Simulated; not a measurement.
What PBE and PBE0 cost for NiH4O2I2

NiH4O2I2 has 9 atoms, and is taken here with a charge of −1 and with spin multiplicity 2. A run at the PBE0-D4/def2-TZVPD level (282 basis functions) took 51 s, on 4 threads of an Intel Xeon Platinum 8488C (Sapphire Rapids). Every run below took under a minute.

Neighbour distances: Ni–I 2.54 Å, Ni–O 2.04 Å, O–H 0.98 Å. Single points, computed with an electronic-structure code. Settings: def2-TZVPD (282 functions); unrestricted; no search from other starts; core potential. Each run used 4 threads of an Intel Xeon Platinum 8488C (Sapphire Rapids).

Method     Energy (hartree)  Wall time  Notes
PBE-D4     −2256.49290       13 s       started from an earlier run
r²SCAN-D4  −2257.05449       22 s       started from an earlier run
PBE0-D4    −2256.53674       51 s

No ratio to PBE-D4 is drawn for r²SCAN-D4 or PBE0-D4, because of different settings or a start from an earlier run. The highest filled level lies above zero in at least one run, where the extra charge is then held only by the finite basis.

The PBE0-D4 run was launched with:
    dft run in.yaml --threads 4 --pin off --events-out ev --progress --plain --max-ram 8704MiB

Times are wall-clock times, each measured once on a host shared with other jobs, which makes it rough. The times of the program are those of a development build of December 2026. The results hold for the settings shown, and need not be converged.
